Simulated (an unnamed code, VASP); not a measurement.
# How long does r²SCAN take for NaTl2F3?

The system is a crystal of composition NaTl2F3. A relaxation of cell and atoms at the r²SCAN+rVV10 level (6 atoms, 8×8×8 k mesh) needed 1.8 min in the unnamed code, on 2 threads of an AMD EPYC 7R13 (Zen 3).

Starting cell: 6 atoms, space group Immm, edges of 6.772 Å, angles of 150°, 135.8° and 54.3°, 17.93 Å³ per atom. Relaxation of cell and atoms, computed with the unnamed code. Settings: plane waves to 500 eV with PAW; an 8×8×8 k mesh; no spin polarisation. r²SCAN+rVV10 took 1.8 min on 2 threads of an AMD EPYC 7R13 (Zen 3). Result: relaxed volume 17.65 Å³/atom, gap 2.08 eV.

The cell is the same as at the start above. Single point with forces and stress, run with VASP 6.6.1. Settings: plane waves to 600 eV with PAW (F, Na_pv, Tl_d); an 8×8×8 k mesh; no spin polarisation; PBEsol. Result: gap 1.84 eV, pressure −0.2 GPa, largest force 0.012 eV/Å.

The r²SCAN+rVV10 run was launched with `dft run input.yaml --threads 2 --pin off --max-ram 20275MiB --backend cpu --events-out ev --progress --plain --runs-dir out`.

Each time is the wall time of a single run on a host shared with other jobs, which makes it rough. The times of the unnamed code are those of a development build of December 2026. Gaps are read on the k mesh, which can miss the band edges. The results hold for the settings shown, and need not be converged.
